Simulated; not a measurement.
# Ge2H: results and run times by method

Ge2H has 3 atoms, and is taken here as neutral and with spin multiplicity 6, which need not be its ground state. A run at the CCSDT(Q)/cc-pVDZ level (59 basis functions) needed 9.0 s, on 1 thread of an Arm Neoverse V2. Every run below took under a minute.

Neighbour distances: Ge–Ge 2.46 Å, Ge–H 1.59 Å. Single points, computed with an electronic-structure code. Settings: cc-pVDZ (59 functions); unrestricted. Each run used 1 thread of an Arm Neoverse V2.

| Method | Energy (hartree) | Correlation energy (hartree) | Wall time | Notes |
| --- | --- | --- | --- | --- |
| PBE | −4153.71216 | – | 1.9 s |  |
| r²SCAN | −4154.32525 | – | 4.5 s |  |
| HF | −4151.12181 | – | 1.6 s |  |
| B3LYP | −4154.42788 | – | 2.5 s |  |
| PBE0 | −4153.82310 | – | 2.7 s |  |
| ωB97M-V | −4154.10866 | – | 12 s |  |
| PBE-QIDH | −4153.04956 | – | 2.6 s | 28 frozen orbitals |
| MP2 | −4151.21974 | −0.09793 | 2.1 s | 28 frozen orbitals |
| RPA@PBE | −4151.30827 | −0.22303 | 2.2 s | 28 frozen orbitals |
| CCSD(T) | −4151.25188 | −0.13007 | 2.8 s | 28 frozen orbitals |
| CCSDT(Q) | −4151.25315 | −0.13134 | 9.0 s | 28 frozen orbitals |

No ratio to PBE is drawn for the higher levels, because of different settings or searches for a lower state. CCSDT(Q) lies 1.27 millihartree below CCSD(T).

The CCSDT(Q) run was launched with `dft run in.yaml --threads 1 --pin off --events-out ev --progress --plain --max-ram 2393MiB`.

Each time is the wall time of a single run on a host shared with other jobs, which makes it rough. The program was a development build of December 2026, and later builds may differ in speed. Unless noted, its times include a search for a lower state from other starts. The results hold for the settings shown, and need not be converged.
